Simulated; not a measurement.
# Timings for CH4NaO: PBE and PBE0

CH4NaO has 7 atoms, and is taken here with a charge of +1 and with spin multiplicity 1. A geometry optimisation at the PBE0-D4/def2-TZVP level (118 basis functions) finished in 15 s, on 2 threads of an Arm Neoverse V2. Every run below took under a minute.

Neighbour distances at the start include: Na–O 2.00 Å, Na–C 2.92 Å, C–O 1.43 Å, O–H 0.97 Å. Geometry optimisation, computed with an electronic-structure code. Settings: def2-TZVP (118 functions). PBE0-D4 took 15 s on 2 threads of an Arm Neoverse V2. Result: energy −277.66269 hartree.

Neighbour distances at the start include: Na–O 2.01 Å, Na–C 2.94 Å, C–O 1.43 Å, O–H 0.97 Å. Geometry optimisation, run with an electronic-structure code. Settings: def2-SVP (63 functions). PBE-D4 took 8.5 s on 2 threads of an Arm Neoverse V2. Result: energy −277.44497 hartree.

The PBE0-D4/def2-TZVP run was launched with `dft run in.yaml --threads 2 --pin off --events-out ev --progress --plain --max-ram 4352MiB`.

Each time is the wall time of a single run on a host shared with other jobs, which makes it rough. The program was a development build of December 2026, and later builds may differ in speed. Unless noted, its times include a search for a lower state from other starts. Results belong to these settings; their convergence is not shown here.
